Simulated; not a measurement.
B4AsP3: results and run times by method

The system is a crystal of composition B4AsP3. A run at the HSE06 level (8 atoms, 4×4×4 k mesh) needed 1.8 min, on 4 threads of an Intel Xeon at 2.5 GHz (Skylake/Cascade Lake). Every run below took under five minutes.

Cell: 8 atoms, space group P-43m, edges of 4.597 Å, angles of 90°, 12.14 Å³ per atom. Single points with forces, stress and bands on a path, run with an electronic-structure code. Settings: no spin polarisation. Each run used 4 threads of an Intel Xeon at 2.5 GHz (Skylake/Cascade Lake).

Method  Basis        k mesh  Gap (eV)  Pressure (GPa)  Largest force (eV/Å)  Wall time  Notes
PBE     PAW, 420 eV  6×6×6   1.19      1.6             0.068                 7.5 s      also fields on a grid
r²SCAN  PAW, 500 eV  6×6×6   1.37      0.0             0.002                 8.7 s
HSE06   PAW, 420 eV  4×4×4   1.92      −1.3            0.006                 1.8 min
PBE0    PAW, 420 eV  4×4×4   2.60      −1.4            0.010                 1.9 min    also fields on a grid

No ratio to PBE is drawn for r²SCAN, HSE06 or PBE0, since the runs differ in settings.

Starting cell: 8 atoms, space group P-43m, edges of 4.612 Å, angles of 90°, 12.26 Å³ per atom. Relaxation of cell and atoms, run with an electronic-structure code. Settings: plane waves to 500 eV with PAW; a 6×6×6 k mesh; no spin polarisation. r²SCAN took 23 s on 4 threads of an Intel Xeon at 2.5 GHz (Skylake/Cascade Lake). Result: relaxed volume 12.14 Å³/atom, gap 1.37 eV.

The HSE06 run was launched with:
    dft run input.yaml --threads 4 --pin off --max-ram 6451MiB --backend cpu --events-out ev --progress --plain --runs-dir out

Times are wall-clock times, each measured once on a shared host, where other jobs can slow it. The times of the program are those of a development build of December 2026. Gaps are read on the k mesh, which can miss the band edges. Results belong to these settings; their convergence is not shown here.
